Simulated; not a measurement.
# What PBE and PBE0 cost for VCl3

VCl3 has 4 atoms, and is taken here as neutral and with spin multiplicity 1. A run at the PBE0-D4/def2-TZVP level (156 basis functions) needed 7.0 s, on 4 threads of an Arm Neoverse V1, building on an earlier run. Every run below took under ten seconds.

Neighbour distances: V–Cl 2.07 to 2.14 Å. No bond of normal length joins VCl2 and Cl, which come within 2.62 Å. Single points, run with an electronic-structure code. Settings: def2-TZVP (156 functions); no search from other starts; started from an earlier run. Each one ran with 4 threads of an Arm Neoverse V1.

| Method | Energy (hartree) | HOMO–LUMO gap (eV) | Dipole (D) | Wall time | Notes |
| --- | --- | --- | --- | --- | --- |
| PBE-D4 | −2323.85297 | – | 8.81 | 2.3 s | also forces |
| r²SCAN-D4 | −2324.50189 | 0.41 | – | 8.5 s |  |
| CAM-B3LYP-D4 | −2324.67140 | 3.43 | – | 7.0 s |  |
| LC-ωPBE | −2323.99756 | 5.23 | – | 5.5 s |  |
| PBE0-D4 | −2323.93821 | 1.84 | – | 7.0 s |  |

No ratio to PBE-D4 is drawn for the higher levels, since the runs differ in settings.

The PBE0-D4 run was launched with `dft run in.yaml --threads 4 --pin off --events-out ev --progress --plain --max-ram 3916MiB`.

Times are wall-clock times, each measured once on a host shared with other jobs, which makes it rough. The program was a development build of December 2026, and later builds may differ in speed. The results hold for the settings shown, and need not be converged.
